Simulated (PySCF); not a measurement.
C3H8AlBr at 5 levels of theory: results, times and hardware

C3H8AlBr (SMILES C[CH](C)[AlH][Br]) has 13 atoms, and is taken here as neutral and with spin multiplicity 1. An NMR calculation at the B3LYP/pcSseg-1 level (156 basis functions) finished in 16 s in PySCF, on 1 thread of an Arm Neoverse V1. Every run below took under a minute.

Neighbour distances include: Al–Br 2.27 Å, Al–C 1.97 Å, C–C 1.53 Å, Al–H 1.58 Å. NMR calculations, run with PySCF 2.14.0 (with in-house routines). Settings: pcSseg-1 (156 functions); density fitting. Each run used 1 thread of an Arm Neoverse V1.

Method  Mean C shielding (ppm)  Mean H shielding (ppm)  HOMO–LUMO gap (eV)  Wall time
KT3     162.6                   29.67                   4.31                21 s
PBE     160.3                   29.50                   4.15                21 s
B3LYP   160.2                   29.76                   5.73                16 s
B97-2   165.8                   29.77                   5.91                14 s
PBE0    166.7                   29.65                   6.11                14 s

At the same numerical settings on the same kind of machine, PBE0 took about 0.64 times as long as PBE. A ratio under one can come from fewer iterations or a quieter host.

Times are wall-clock times, each measured once on a shared host, where other jobs can slow it. Results belong to these settings; their convergence is not shown here.
